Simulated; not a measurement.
# SiBrCl2: results and run times by method

SiBrCl2 (SMILES Cl[Si](Cl)Br) has 4 atoms, and is taken here as neutral and with spin multiplicity 4, which need not be its ground state. A run at the ωB97X-V/def2-mTZVP level (102 basis functions) took 48 s, on 4 threads of an Arm Neoverse V2. Every run below took under a minute.

Neighbour distances: Si–Br 2.21 Å, Si–Cl 2.04 Å. Single points, run with an electronic-structure code. Settings: unrestricted. Each run used 4 threads of an Arm Neoverse V2.
- SVWN5 (aug-cc-pVTZ, 209 functions): 22 s; energy −3776.38024 hartree
- ωB97X-V (def2-mTZVP, 102 functions; also forces): 48 s; energy −3783.47850 hartree, dipole 3.12 D

No cost ratio is given, since the runs differ in settings.

The ωB97X-V/def2-mTZVP run was launched with `dft run in.yaml --threads 4 --pin off --events-out ev --progress --plain --max-ram 10444MiB`.

Times are wall-clock times, each measured once on a host shared with other jobs, which makes it rough. The program was a development build of December 2026, and later builds may differ in speed. Unless noted, its times include a search for a lower state from other starts. The results hold for the settings shown, and need not be converged.
